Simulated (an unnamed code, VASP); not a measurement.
The cost of calculations on TiMo

The system is a crystal of composition TiMo. A relaxation of cell and atoms at the HSE06 level (2 atoms, 5×5×3 k mesh) needed 73 s in the unnamed code, on 2 threads of an Intel Xeon Platinum 8223CL (Skylake/Cascade Lake).

Starting cell: 2 atoms, space group Cmmm, edges of 2.848, 2.848 and 4.251 Å, angles of 90°, 90° and 112°, 15.99 Å³ per atom. Relaxations of cell and atoms, computed with the unnamed code. Settings: no spin polarisation.

Method  Basis        k mesh    Relaxed volume (Å³/atom)  Gap (eV)  Wall time  Hardware                                                      Notes
PBE     PAW, 420 eV  16×16×10  15.96                     none      69 s       1 thread, Arm Neoverse V2                                     also fields on a grid
r²SCAN  PAW, 500 eV  20×20×14  15.81                     none      2.7 min    1 thread, virtual AMD Turin (Zen 5)
HSE06   PAW, 420 eV  5×5×3     15.54                     none      73 s       2 threads, Intel Xeon Platinum 8223CL (Skylake/Cascade Lake)
PBE0    PAW, 420 eV  5×5×3     15.56                     none      1.8 min    1 × NVIDIA H100 + 2 threads, AMD EPYC 7R13 (Zen 3)

No ratio to PBE is drawn for r²SCAN, HSE06 or PBE0, since the runs differ in hardware and settings.

The cell is the same as at the start above. Single points with forces and stress, run with VASP 6.6.1. Settings: a 6×6×4 k mesh; no spin polarisation.

Method  Basis                       Gap (eV)  Pressure (GPa)  Notes
PBE     PAW (Mo_sv, Ti_sv), 520 eV  none      −0.2
r²SCAN  PAW (Mo_sv, Ti_sv), 520 eV  none      −1.2
HSE06   PAW (Mo_sv, Ti_sv), 400 eV  none      −4.7            also fields on a grid

The HSE06 (unnamed code) run was launched with:
    dft run input.yaml --threads 2 --pin off --max-ram 5632MiB --backend cpu --events-out ev --progress --plain --runs-dir out

Times are wall-clock times, each measured once on a shared host, where other jobs can slow it. Other jobs may have used the GPU too. The unnamed code was a development build of December 2026, and later builds may differ in speed. The 5×5×3 mesh is coarse, and a denser one would cost more. The results hold for the settings shown, and need not be converged.
